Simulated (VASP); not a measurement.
What PBE and HSE06 cost for TlGaF2

The system is a crystal of composition TlGaF2 with a charge of +2 per cell. A run at the HSE06 level (8 atoms, 3×3×3 k mesh) needed 1.8 h in VASP, with 1 MPI rank on an Intel Xeon (Emerald Rapids).

Cell: 8 atoms, space group I4/mcm, edges of 5.659, 5.764 and 5.764 Å, angles of 103.9°, 119.4° and 60.6°, 17.84 Å³ per atom. Single points with forces and stress, run with VASP 6.6.1. Settings: no spin polarisation.

Method  Basis                        k mesh  Gap (eV)  Largest force (eV/Å)  Wall time  Hardware                                 Notes
PBE     PAW (F, Ga_d, Tl_d), 600 eV  4×4×4   none      0.893                 95 s       1 MPI rank, Intel Xeon
HSE06   PAW (F, Ga_d, Tl_d), 520 eV  3×3×3   –         1.268                 1.8 h      1 MPI rank, Intel Xeon (Emerald Rapids)  also fields on a grid

No ratio is drawn from the two times, since the runs differ in hardware and settings. The forces show that the atoms are well away from equilibrium. The time of HSE06 includes a first step with PBE, which took 43 s.

Each step of the HSE06 run was launched with:
    mpirun -np 1 vasp_std > vasp.out

Times are wall-clock times, each measured once on a host shared with other jobs, which makes it rough. The results hold for the settings shown, and need not be converged.
